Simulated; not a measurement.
# The cost of calculations on InSiNH5

InSiNH5 has 8 atoms, and is taken here with a charge of +1 and with spin multiplicity 1. A run at the r²SCAN-D4/def2-SVP level (83 basis functions) finished in 1.1 s, on 1 thread of an Intel Xeon 6975P-C (Granite Rapids).

Neighbour distances: Si–H 1.49 to 1.50 Å, N–H 1.02 Å. No bond of normal length joins In, NH3 and SiH2, which come within 2.76 Å. Single points, run with an electronic-structure code. Hardware for each run: 1 thread of an Intel Xeon 6975P-C (Granite Rapids).
- r²SCAN-D4 (def2-SVP, 83 functions; no search from other starts; core potential): 1.1 s; energy −536.98019 hartree, HOMO–LUMO gap 1.73 eV
- HF (STO-3G, 46 functions): 0.36 s; energy −6024.90968 hartree

No cost ratio is given, since the runs differ in settings.

The r²SCAN-D4/def2-SVP run was launched with `dft run input.yaml --threads 1 --pin off --max-ram 2610MiB --events-out events.jsonl --progress --plain --runs-dir runs`.

Times are wall-clock times, each measured once on a host shared with other jobs, which makes it rough. The times of the program are those of a development build of December 2026. Unless noted, its times include a search for a lower state from other starts. Results belong to these settings; their convergence is not shown here.
